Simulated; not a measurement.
# What HF and r²SCAN cost for GaSiH2BrClF

GaSiH2BrClF (SMILES F[SiH]1[Cl+][GaH-]1[Br]) has 7 atoms, and is taken here as neutral and with spin multiplicity 1. A run at the r²SCAN-D4/def2-SVP level (124 basis functions) finished in 1.3 s, on 2 threads of an Intel Xeon 6975P-C (Granite Rapids). Every run below took under ten seconds.

Neighbour distances include: Ga–Br 2.27 Å, Ga–Cl 2.22 Å, Ga–Si 2.46 Å, Si–Cl 2.54 Å. Single points, run with an electronic-structure code. Hardware for each run: 2 threads of an Intel Xeon 6975P-C (Granite Rapids).
- r²SCAN-D4 (def2-SVP, 124 functions; no search from other starts): 1.3 s; energy −5348.89415 hartree, HOMO–LUMO gap 3.56 eV
- HF (STO-3G, 61 functions): 0.36 s; energy −5285.05488 hartree

No ratio is drawn from the two times, since the runs differ in settings.

The r²SCAN-D4/def2-SVP run was launched with `dft run input.yaml --threads 2 --pin off --max-ram 4350MiB --events-out events.jsonl --progress --plain --runs-dir runs`.

Each time is the wall time of a single run on a shared host, where other jobs can slow it. The program was a development build of December 2026, and later builds may differ in speed. Unless noted, its times include a search for a lower state from other starts. The results hold for the settings shown, and need not be converged.
